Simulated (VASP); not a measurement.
# Li2VO3F: results and run times by method

The system is a periodic cell of composition Li2VO3F. A run at the r²SCAN level (28 atoms, 4×4×3 k mesh) needed 38 min in VASP, with 1 MPI rank on an Intel Xeon 6975P-C (Granite Rapids).

Cell: 28 atoms, space group Cc, edges of 5.775, 5.775 and 9.298 Å, angles of 106.7°, 106.7° and 91.9°, 10.08 Å³ per atom. Single points with forces, stress and field gradients, run with VASP 6.6.1. Settings: a 4×4×3 k mesh; no spin polarisation.
- PBE (plane waves to 650 eV with PAW (F, Li_sv, O, V_sv)): 5.1 min on one NVIDIA H100 GPU and 4 MPI ranks on an AMD EPYC 7R13 (Zen 3); gap 2.25 eV, pressure −3.6 GPa, largest force 0.797 eV/Å
- revPBE (plane waves to 650 eV with PAW (F, Li_sv, O, V_sv); symmetry off): 5.7 min on one NVIDIA H100 GPU and 4 MPI ranks on an AMD EPYC 7R13 (Zen 3); gap 2.27 eV, pressure −0.5 GPa, largest force 0.824 eV/Å
- r²SCAN (plane waves to 520 eV with PAW (F, Li_sv, O, V_sv)): 38 min with 1 MPI rank on an Intel Xeon 6975P-C (Granite Rapids); gap 2.53 eV, largest force 0.958 eV/Å

No ratio to PBE is drawn for r²SCAN, since the runs differ in hardware and settings. The forces show that the atoms are well away from equilibrium. The time of r²SCAN includes a first step with PBE, which took 11 min.

Each step of the r²SCAN run was launched with `mpirun -np 1 vasp_std > vasp.out`.

Times are wall-clock times, each measured once on a host shared with other jobs, which makes it rough. Other jobs may have used the GPU too. Gaps are read on the k mesh, which can miss the band edges. The results hold for the settings shown, and need not be converged.
